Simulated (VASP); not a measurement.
# Mn3SnN at 3 levels of theory: results, times and hardware

The system is a crystal of composition Mn3SnN. A relaxation of cell and atoms at the r²SCAN level (5 atoms, 6×6×6 k mesh) needed 38 min in VASP, with 1 MPI rank on an AMD EPYC (Zen 5).

Starting cell: 5 atoms, space group Pm-3m, edges of 3.879 Å, angles of 90°, 11.67 Å³ per atom. Relaxations of cell and atoms, computed with VASP 6.6.1. Further output: populations. Settings: a 6×6×6 k mesh; spin-polarised.

| Method | Basis | Relaxed volume (Å³/atom) | Gap (eV) | Net moment (μB) | Wall time | Hardware |
| --- | --- | --- | --- | --- | --- | --- |
| LDA | PAW (Mn_pv, N, Sn_d), 600 eV | 10.84 | none | 2.04 | 4.3 min | 1 MPI rank, Intel Xeon |
| PBEsol | PAW (Mn_pv, N, Sn_d), 600 eV | 11.14 | none | 2.45 | 4.9 min | 1 MPI rank, Intel Xeon |
| r²SCAN | PAW (Mn_pv, N, Sn_d), 660 eV | 13.77 | none | 10.33 | 38 min | 1 MPI rank, AMD EPYC (Zen 5) |

No ratio to LDA is drawn for r²SCAN, since the runs differ in hardware and settings. The time of r²SCAN includes a first relaxation with PBE, which took 2.9 min.

Each step of the r²SCAN run was launched with `mpirun -np 1 vasp_std > vasp.out`.

Times are wall-clock times, each measured once on a host shared with other jobs, which makes it rough. The results hold for the settings shown, and need not be converged.
